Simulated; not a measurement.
# What PBE and MP2 cost for GeSiH3OCl

GeSiH3OCl has 7 atoms, and is taken here with a charge of −1 and with spin multiplicity 2. A run at the MP2/def2-SVP level (97 basis functions) took 8.7 s, on 1 thread of an Intel Xeon Platinum 8259CL (Cascade Lake).

Neighbour distances include: Ge–Si 2.65 Å, Ge–O 1.94 Å, Si–Cl 2.17 Å, Si–O 1.64 Å. Single points, computed with an electronic-structure code. Settings: def2-SVP (97 functions); unrestricted. Hardware for each run: 1 thread of an Intel Xeon Platinum 8259CL (Cascade Lake).

| Method | Energy (hartree) | Correlation energy (hartree) | Wall time | Notes |
| --- | --- | --- | --- | --- |
| PBE | −2902.51908 | – | 5.1 s |  |
| HF | −2899.91072 | – | 9.6 s |  |
| B3LYP | −2903.33093 | – | 8.7 s |  |
| ωB97M-V | −2903.06532 | – | 42 s |  |
| MP2 | −2900.54789 | −0.63716 | 8.7 s | 20 frozen orbitals |

No ratio to PBE is drawn for B3LYP, ωB97M-V or MP2, because of searches for a lower state.

The MP2 run was launched with `dft run job.yaml --threads 1 --pin off --max-ram 3480MiB --events-out events.jsonl --progress --plain --runs-dir runs`.

Each time is the wall time of a single run on a host shared with other jobs, which makes it rough. The times of the program are those of a development build of December 2026. Unless noted, its times include a search for a lower state from other starts. The results hold for the settings shown, and need not be converged.
